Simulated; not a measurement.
# BSiH2O3Br at 2 levels of theory: results, times and hardware

BSiH2O3Br has 8 atoms, and is taken here as neutral and with spin multiplicity 3, which need not be its ground state. A run at the PBE0/def2-SVPD level (170 basis functions) finished in 83 s, on 2 threads of an Intel Xeon Platinum 8259CL (Cascade Lake).

Neighbour distances include: Si–Br 2.20 Å, Si–O 1.69 to 1.70 Å, B–Si 2.11 Å, B–O 1.34 to 1.41 Å. Single point, run with an electronic-structure code. Settings: def2-SVPD (170 functions); unrestricted. PBE0 took 83 s on 2 threads of an Intel Xeon Platinum 8259CL (Cascade Lake). Result: energy −3114.11530 hartree.

Another geometry was used too. Neighbour distances include: Si–Br 2.16 Å, Si–O 1.66 to 1.67 Å, B–Si 2.11 Å, B–O 1.32 to 1.42 Å. Single point, computed with an electronic-structure code. Settings: def2-SVP (116 functions); unrestricted; no search from other starts. r²SCAN-D4 took 7.5 s on 2 threads of an Intel Xeon Platinum 8259CL (Cascade Lake). Result: energy −3114.61675 hartree.

The PBE0/def2-SVPD run was launched with `dft run input.yaml --threads 2 --pin off --max-ram 4350MiB --events-out events.jsonl --progress --plain --runs-dir runs`.

Each time is the wall time of a single run on a host shared with other jobs, which makes it rough. The program was a development build of December 2026, and later builds may differ in speed. Unless noted, its times include a search for a lower state from other starts. The results hold for the settings shown, and need not be converged.
